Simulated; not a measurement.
# How long does r²SCAN take for C2H2GeSi?

C2H2GeSi (SMILES C=[Si]=[C]=[Ge]) has 6 atoms, and is taken here as neutral and with spin multiplicity 1. A run at the r²SCAN-D4/def2-SVP level (88 basis functions) finished in 2.3 s, on 2 threads of an Intel Xeon at 2.5 GHz (Skylake/Cascade Lake). Every run below took under ten seconds.

Neighbour distances: Ge–C 1.78 Å, Si–C 1.75 to 1.76 Å, C–H 1.08 Å. Single points, run with an electronic-structure code. Hardware for each run: 2 threads of an Intel Xeon at 2.5 GHz (Skylake/Cascade Lake).
- r²SCAN-D4 (def2-SVP, 88 functions; no search from other starts): 2.3 s; energy −2443.26575 hartree
- HF (STO-3G, 39 functions): 0.74 s; energy −2413.02102 hartree

No ratio is drawn from the two times, since the runs differ in settings.

The r²SCAN-D4/def2-SVP run was launched with `dft run input.yaml --threads 2 --pin off --max-ram 4350MiB --events-out events.jsonl --progress --plain --runs-dir runs`.

Times are wall-clock times, each measured once on a host shared with other jobs, which makes it rough. The program was a development build of December 2026, and later builds may differ in speed. Unless noted, its times include a search for a lower state from other starts. The results hold for the settings shown, and need not be converged.
